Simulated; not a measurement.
# The cost of calculations on C4H2FN3

C4H2FN3 (SMILES N#Cc1cc(F)[nH]n1) has 10 atoms, and is taken here as neutral and with spin multiplicity 1. A run at the CCSD(T)/def2-SVP level (122 basis functions) took 31 s, on 2 threads of an Arm Neoverse V1.

Neighbour distances include: C–F 1.31 Å, N–N 1.33 Å, C–N 1.16 to 1.35 Å, C–C 1.37 to 1.43 Å. Single points, run with an electronic-structure code. Each one ran with 2 threads of an Arm Neoverse V1.
- MP2 (def2-TZVPP, 276 functions; 8 frozen orbitals): 11 s; energy −416.97258 hartree, correlation energy −1.44278 hartree
- CCSD(T) (def2-SVP, 122 functions; 8 frozen orbitals): 31 s; energy −416.27463 hartree, correlation energy −1.23144 hartree

No ratio is drawn from the two times, since the runs differ in settings.

Another geometry was used too. Neighbour distances include: C–F 1.33 Å, N–N 1.33 Å, C–N 1.15 to 1.35 Å, C–C 1.37 to 1.42 Å. Single point, run with an electronic-structure code. Settings: def2-SVP (122 functions); no search from other starts. r²SCAN-D4 took 2.6 s on 2 threads of an Arm Neoverse V1. Result: energy −417.14415 hartree, HOMO–LUMO gap 5.17 eV.

The CCSD(T)/def2-SVP run was launched with `dft run input.yaml --threads 2 --pin off --max-ram 5220MiB --events-out events.jsonl --progress --plain --runs-dir runs`.

Times are wall-clock times, each measured once on a host shared with other jobs, which makes it rough. The times of the program are those of a development build of December 2026. Unless noted, its times include a search for a lower state from other starts. Results belong to these settings; their convergence is not shown here.
